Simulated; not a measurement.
# CH4AlI: results and run times by method

CH4AlI (SMILES [CH3][AlH][I]) has 7 atoms, and is taken here as neutral and with spin multiplicity 1. A run at the CCSD(T)/def2-SVP level (78 basis functions) took 14 s, on 1 thread of an Arm Neoverse V2. Every run below took under five minutes.

Neighbour distances: Al–I 2.48 Å, Al–C 1.94 Å, Al–H 1.58 Å, C–H 1.09 to 1.10 Å. Single points, computed with an electronic-structure code. Settings: def2-SVP (78 functions); core potential. Each one ran with 1 thread of an Arm Neoverse V2.

| Method | Energy (hartree) | Correlation energy (hartree) | HOMO–LUMO gap (eV) | Wall time | Notes |
| --- | --- | --- | --- | --- | --- |
| PBE | −580.37604 | – | 4.13 | 5.4 s |  |
| revPBE | −580.56513 | – | 4.20 | 5.4 s |  |
| r²SCAN | −580.65512 | – | 4.72 | 12 s |  |
| HF | −578.72761 | – | 11.31 | 2.1 s |  |
| B3LYP | −580.71191 | – | 5.56 | 6.9 s |  |
| PBE0 | −580.44070 | – | 6.00 | 7.2 s |  |
| ωB97M-V | −580.52592 | – | 9.76 | 78 s |  |
| B2PLYP | −580.13800 | – | – | 9.9 s | 10 frozen orbitals |
| MP2 | −579.05454 | −0.32693 | – | 2.4 s | 10 frozen orbitals |
| RPA@PBE | −579.26594 | −0.56228 | – | 10 s | 10 frozen orbitals |
| CCSD(T) | −579.09817 | −0.37056 | – | 14 s | 10 frozen orbitals |

On like hardware and at like settings, B2PLYP took about 1.8 times as long as PBE, MP2 about 0.44 times and RPA@PBE about 1.9 times. A ratio under one can come from fewer iterations or a quieter host. No ratio to PBE is drawn for CCSD(T), since the runs differ in settings. MP2 gives 88 % of the correlation energy of CCSD(T).

The CCSD(T) run was launched with `dft run molecule.yaml --threads 1 --pin off --max-ram 2610MiB --events-out events.jsonl --progress --plain --runs-dir runs`.

Times are wall-clock times, each measured once on a shared host, where other jobs can slow it. The times of the program are those of a development build of December 2026. Unless noted, its times include a search for a lower state from other starts. The results hold for the settings shown, and need not be converged.
